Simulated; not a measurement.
# C4H11AlSi: results and run times by method

C4H11AlSi (SMILES C=C[CH2][Al]([CH3])[SiH3]) has 17 atoms, and is taken here as neutral and with spin multiplicity 1. A run at the r²SCAN-D4/def2-SVP level (147 basis functions) needed 5.1 s, on 2 threads of an Intel Xeon at 2.5 GHz (Skylake/Cascade Lake). Every run below took under ten seconds.

Neighbour distances include: Al–Si 2.42 Å, Al–C 2.00 to 2.03 Å, C–C 1.33 to 1.48 Å, Si–H 1.48 Å. Single points, run with an electronic-structure code. Hardware for each run: 2 threads of an Intel Xeon at 2.5 GHz (Skylake/Cascade Lake).

| Method | Basis | Energy (hartree) | HOMO–LUMO gap (eV) | Wall time | Notes |
| --- | --- | --- | --- | --- | --- |
| r²SCAN-D4 | def2-SVP (147 functions) | −690.49460 | 3.35 | 5.1 s | no search from other starts |
| HF | STO-3G (49 functions) | −680.63039 | – | 0.88 s |  |

No ratio is drawn from the two times, since the runs differ in settings.

The r²SCAN-D4/def2-SVP run was launched with `dft run input.yaml --threads 2 --pin off --max-ram 5220MiB --events-out events.jsonl --progress --plain --runs-dir runs`.

Times are wall-clock times, each measured once on a shared host, where other jobs can slow it. The times of the program are those of a development build of December 2026. Unless noted, its times include a search for a lower state from other starts. The results hold for the settings shown, and need not be converged.
